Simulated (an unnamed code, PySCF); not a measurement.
# How long does PBE0 take for C2H10OSi4?

C2H10OSi4 (SMILES C#C[Si]([SiH3])([SiH3])O[SiH3]) has 17 atoms, and is taken here as neutral and with spin multiplicity 1. An NMR calculation at the PBE0/pcSseg-1 level (197 basis functions) needed 66 s in PySCF, on 1 thread of an Arm Neoverse N1.

Neighbour distances include: Si–Si 2.32 Å, Si–O 1.61 to 1.65 Å, Si–C 1.87 Å, C–C 1.20 Å. Single points, computed with the unnamed code. Each one ran with 2 threads of an Intel Xeon at 2.7 GHz.

| Method | Basis | Energy (hartree) | HOMO–LUMO gap (eV) | Notes |
| --- | --- | --- | --- | --- |
| r²SCAN-D4 | def2-SVP (164 functions) | −1314.73719 | 4.97 | no search from other starts |
| HF | STO-3G (61 functions) | −1296.87425 | – |  |

Another geometry was used too. Neighbour distances include: Si–Si 2.32 Å, Si–O 1.61 to 1.64 Å, Si–C 1.87 Å, C–C 1.20 Å. NMR calculation with field gradients, computed with PySCF 2.14.0 (with in-house routines). Settings: pcSseg-1 (197 functions); density fitting. PBE0 took 66 s on 1 thread of an Arm Neoverse N1. Result: mean C shielding 86.9 ppm, mean H shielding 27.79 ppm, HOMO–LUMO gap 6.45 eV.

The r²SCAN-D4/def2-SVP run was launched with `dft run input.yaml --threads 2 --pin off --max-ram 5220MiB --events-out events.jsonl --progress --plain --runs-dir runs`.

Each time is the wall time of a single run on a shared host, where other jobs can slow it. The unnamed code was a development build of December 2026. The results hold for the settings shown, and need not be converged.
